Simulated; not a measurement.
# TeF2: results and run times by method

TeF2 has 3 atoms, and is taken here as neutral and with spin multiplicity 3, which need not be its ground state. A run at the PBE0-D4/def2-TZVP level (112 basis functions) finished in 2.8 s, on 4 threads of an Intel Xeon at 2.5 GHz. Every run below took under ten seconds.

Neighbour distances: Te–F 1.89 Å. Single points, run with an electronic-structure code. Settings: def2-TZVP (112 functions); unrestricted; no search from other starts; core potential. Each run used 4 threads of an Intel Xeon at 2.5 GHz.

| Method | Energy (hartree) | Wall time | Notes |
| --- | --- | --- | --- |
| PBE-D4 | −467.55717 | 2.1 s | started from an earlier run |
| r²SCAN-D4 | −467.76720 | 3.5 s | started from an earlier run |
| PBE0-D4 | −467.55994 | 2.8 s |  |

No ratio to PBE-D4 is drawn for r²SCAN-D4 or PBE0-D4, because of different settings or a start from an earlier run.

The PBE0-D4 run was launched with `dft run in.yaml --threads 4 --pin off --events-out ev --progress --plain --max-ram 3916MiB`.

Times are wall-clock times, each measured once on a shared host, where other jobs can slow it. The times of the program are those of a development build of December 2026. Results belong to these settings; their convergence is not shown here.
